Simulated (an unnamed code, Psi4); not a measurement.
# How long does PBE0 take for CH4GaO2?

CH4GaO2 has 8 atoms, and is taken here as neutral and with spin multiplicity 2. A run at the PBE0-D4/def2-SVP level (94 basis functions) finished in 9.0 s in Psi4, on 1 thread of an AMD EPYC 9R45 (Zen 5).

Neighbour distances: Ga–O 1.79 to 1.81 Å, Ga–C 1.94 Å, O–H 0.97 Å, C–H 1.10 Å. Single points, computed with the unnamed code. Settings: def2-SVP (94 functions); unrestricted. Each run used 1 thread of an Arm Neoverse V2.
- PBE: energy −2114.88986 hartree
- HF: energy −2112.78331 hartree

Another geometry was used too. Neighbour distances: Ga–O 1.79 Å, Ga–C 1.94 Å, O–H 0.96 Å, C–H 1.09 Å. Single point, run with Psi4 1.11. Settings: def2-SVP (94 functions); unrestricted; density fitting. PBE0-D4 took 9.0 s on 1 thread of an AMD EPYC 9R45 (Zen 5). Result: energy −2114.94032 hartree, dipole 0.95 D.

The PBE0-D4 run was launched with `psi4 input.in input.out -n 1`.

Times are wall-clock times, each measured once on a shared host, where other jobs can slow it. The unnamed code was a development build of December 2026. The results hold for the settings shown, and need not be converged.
